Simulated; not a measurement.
# How long does CCSD(T) take for CH3FMg2O?

CH3FMg2O has 8 atoms, and is taken here as neutral and with spin multiplicity 1. A run at the CCSD(T)/def2-SVP level (93 basis functions) finished in 26 s, on 1 thread of an Arm Neoverse V1. Every run below took under a minute.

Neighbour distances include: Mg–Mg 3.23 Å, Mg–F 1.92 to 1.95 Å, Mg–O 1.93 Å, Mg–C 2.29 Å. Single points, run with an electronic-structure code. Hardware for each run: 1 thread of an Arm Neoverse V1.
- MP2 (def2-TZVPP, 199 functions; 5 frozen orbitals): 9.3 s; energy −614.36499 hartree, correlation energy −1.08327 hartree
- CCSD(T) (def2-SVP, 93 functions; 5 frozen orbitals): 26 s; energy −613.53920 hartree, correlation energy −0.65442 hartree

No ratio is drawn from the two times, since the runs differ in settings.

Another geometry was used too. Neighbour distances include: Mg–Mg 3.11 Å, Mg–F 1.86 to 1.89 Å, Mg–O 1.76 Å, Mg–C 2.19 Å. Single point, run with an electronic-structure code. Settings: def2-SVP (93 functions); no search from other starts. r²SCAN-D4 took 4.2 s on 1 thread of an Arm Neoverse V1. Result: energy −614.74359 hartree.

The CCSD(T)/def2-SVP run was launched with `dft run input.yaml --threads 1 --pin off --max-ram 2610MiB --events-out events.jsonl --progress --plain --runs-dir runs`.

Each time is the wall time of a single run on a shared host, where other jobs can slow it. The times of the program are those of a development build of December 2026. Unless noted, its times include a search for a lower state from other starts. Results belong to these settings; their convergence is not shown here.
